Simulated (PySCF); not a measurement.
# The cost of calculations on C5H12Ge

C5H12Ge (SMILES C=[CH][GeH2][CH2]CC) has 18 atoms, and is taken here as neutral and with spin multiplicity 1. An NMR calculation at the PBE0/def2-SVP level (162 basis functions) needed 25 s in PySCF, on 1 thread of an Arm Neoverse V1. Every run below took under a minute.

Neighbour distances: Ge–C 1.95 to 1.99 Å, C–C 1.32 to 1.52 Å, Ge–H 1.51 Å, C–H 1.08 to 1.09 Å. NMR calculations, run with PySCF 2.14.0 (with in-house routines). Settings: density fitting. Each one ran with 1 thread of an Arm Neoverse V1.

| Method | Basis | Mean C shielding (ppm) | Mean H shielding (ppm) | HOMO–LUMO gap (eV) | Wall time | Notes |
| --- | --- | --- | --- | --- | --- | --- |
| B97-D | cc-pVDZ (157 functions) | 130.0 | 28.81 | 5.46 | 32 s |  |
| BHandHLYP | pcSseg-1 (186 functions) | 118.1 | 28.98 | 9.61 | 29 s | also field gradients |
| PBE0 | def2-SVP (162 functions) | 132.1 | 28.82 | 7.57 | 25 s | continuum solvent, tetrahydrofuran; also field gradients |

No ratio to B97-D/cc-pVDZ is drawn for BHandHLYP/pcSseg-1 or PBE0/def2-SVP, since the runs differ in settings.

Each time is the wall time of a single run on a host shared with other jobs, which makes it rough. Results belong to these settings; their convergence is not shown here.
